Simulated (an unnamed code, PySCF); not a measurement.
The cost of calculations on C3H9AlF3N

C3H9AlF3N (SMILES C[NH+]([AlH3-])CC(F)(F)F) has 17 atoms, and is taken here as neutral and with spin multiplicity 1.

Neighbour distances include: Al–N 2.06 Å, C–F 1.33 to 1.34 Å, C–N 1.45 to 1.46 Å, C–C 1.53 Å. Single points, computed with the unnamed code. Hardware for each run: 4 threads of an Arm Neoverse V1.

Method     Basis                     Energy (hartree)  Wall time  Notes
r²SCAN-D4  def2-SVP (161 functions)  −715.76566        3.0 s      no search from other starts
HF         STO-3G (53 functions)     −704.33861        0.26 s

No ratio is drawn from the two times, since the runs differ in settings.

Neighbour distances include: Al–N 2.06 Å, C–F 1.33 to 1.34 Å, C–N 1.45 to 1.46 Å, C–C 1.53 Å. NMR calculation with field gradients, run with PySCF 2.14.0 (with in-house routines). Settings: pcSseg-1 (188 functions); density fitting; PBE0. Result: mean C shielding 111.8 ppm, mean H shielding 28.36 ppm, HOMO–LUMO gap 7.88 eV.

The r²SCAN-D4/def2-SVP run was launched with:
    dft run input.yaml --threads 4 --pin off --max-ram 7830MiB --events-out events.jsonl --progress --plain --runs-dir runs

Each time is the wall time of a single run on a shared host, where other jobs can slow it. The unnamed code was a development build of December 2026, and later builds may differ in speed. Unless noted, its times include a search for a lower state from other starts. Results belong to these settings; their convergence is not shown here.
